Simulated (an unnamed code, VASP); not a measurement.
What HSE06 cost for Cs2NaMoBr6

The system is a crystal of composition Cs2NaMoBr6. A run at the HSE06 level (10 atoms, 2×2×2 k mesh) finished in 29 min in VASP, with 1 MPI rank on an Intel Xeon Platinum 8559C (Emerald Rapids).

Cell: 10 atoms, space group Fm-3m, edges of 7.610 Å, angles of 60°, 31.16 Å³ per atom. Single point with forces and stress, run with VASP 6.6.1. Settings: plane waves to 400 eV with PAW (Br, Cs_sv, Mo_sv, Na_pv); a 2×2×2 k mesh; no spin polarisation. HSE06 (PRECFOCK = Fast) took 29 min with 1 MPI rank on an Intel Xeon Platinum 8559C (Emerald Rapids). Result: no gap, pressure 2.3 GPa, largest force 0.331 eV/Å.

The time of HSE06 includes a first step with PBE, which took 40 s.

Another cell: 10 atoms, space group Fm-3m, edges of 7.718 Å, angles of 60°, 32.50 Å³ per atom. Single point with forces, stress, bands on a path, DOS, Bader charges, populations and fields on a grid, run with the unnamed code. Settings: plane waves to 420 eV with PAW; a 6×6×6 k mesh; no spin polarisation; started from an earlier run; LDA. Result: no gap, pressure −2.1 GPa, largest force 0.163 eV/Å.

Each step of the HSE06 run was launched with:
    mpirun -np 1 vasp_std > vasp.out

Times are wall-clock times, each measured once on a shared host, where other jobs can slow it. The unnamed code was a development build of December 2026. The 2×2×2 mesh is coarse, and a denser one would cost more. Results belong to these settings; their convergence is not shown here.
